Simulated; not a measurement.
The cost of calculations on B2N2H6F2

B2N2H6F2 (SMILES F[B-]1(F)[NH2+][BH2-][NH2+]1) has 12 atoms, and is taken here as neutral and with spin multiplicity 3, which need not be its ground state. A run at the PBE0/def2-SVPD level (174 basis functions) took 53 s, on 2 threads of an Arm Neoverse N1.

Neighbour distances: B–F 1.37 Å, B–N 1.59 to 1.60 Å, N–H 1.02 Å, B–H 1.22 Å. Single point, computed with an electronic-structure code. Settings: def2-SVPD (174 functions); unrestricted. PBE0 took 53 s on 2 threads of an Arm Neoverse N1. Result: energy −361.81077 hartree.

Another geometry was used too. Neighbour distances: B–F 1.36 Å, B–N 1.58 to 1.60 Å, N–H 1.01 Å, B–H 1.18 Å. Single point, run with an electronic-structure code. Settings: def2-SVP (114 functions); unrestricted; no search from other starts. r²SCAN-D4 took 18 s on 2 threads of an Arm Neoverse N1. Result: energy −361.96753 hartree.

The PBE0/def2-SVPD run was launched with:
    dft run input.yaml --threads 2 --pin off --max-ram 5220MiB --events-out events.jsonl --progress --plain --runs-dir runs

Each time is the wall time of a single run on a shared host, where other jobs can slow it. The times of the program are those of a development build of December 2026. Unless noted, its times include a search for a lower state from other starts. The results hold for the settings shown, and need not be converged.
